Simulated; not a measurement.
# LiSi2H2O: results and run times by method

LiSi2H2O has 6 atoms, and is taken here as neutral and with spin multiplicity 2. A run at the CCSD(T)/def2-TZVPP level (162 basis functions) finished in 92 s, on 2 threads of an Arm Neoverse V2. Every run below took under five minutes.

Neighbour distances include: Si–Si 2.44 Å, Si–O 1.86 to 1.89 Å, Li–Si 2.42 to 2.55 Å, Si–H 1.51 Å. Single points, run with an electronic-structure code. Settings: def2-TZVPP (162 functions); unrestricted. Each run used 2 threads of an Arm Neoverse V2.
- PBE-D4: 5.5 s; energy −662.55282 hartree
- r²SCAN-D4: 12 s; energy −662.84652 hartree
- B3LYP-D4: 6.0 s; energy −662.99377 hartree
- PBE0-D4: 6.0 s; energy −662.60270 hartree
- ωB97M-V: 23 s; energy −662.86646 hartree
- CCSD(T) (11 frozen orbitals): 92 s; energy −661.89670 hartree, correlation energy −0.55371 hartree

No ratio to PBE-D4 is drawn for the higher levels, because of different settings or searches for a lower state.

The CCSD(T) run was launched with `dft run in.yaml --threads 2 --pin off --events-out ev --progress --plain --max-ram 4352MiB`.

Times are wall-clock times, each measured once on a host shared with other jobs, which makes it rough. The program was a development build of December 2026, and later builds may differ in speed. Unless noted, its times include a search for a lower state from other starts. The results hold for the settings shown, and need not be converged.
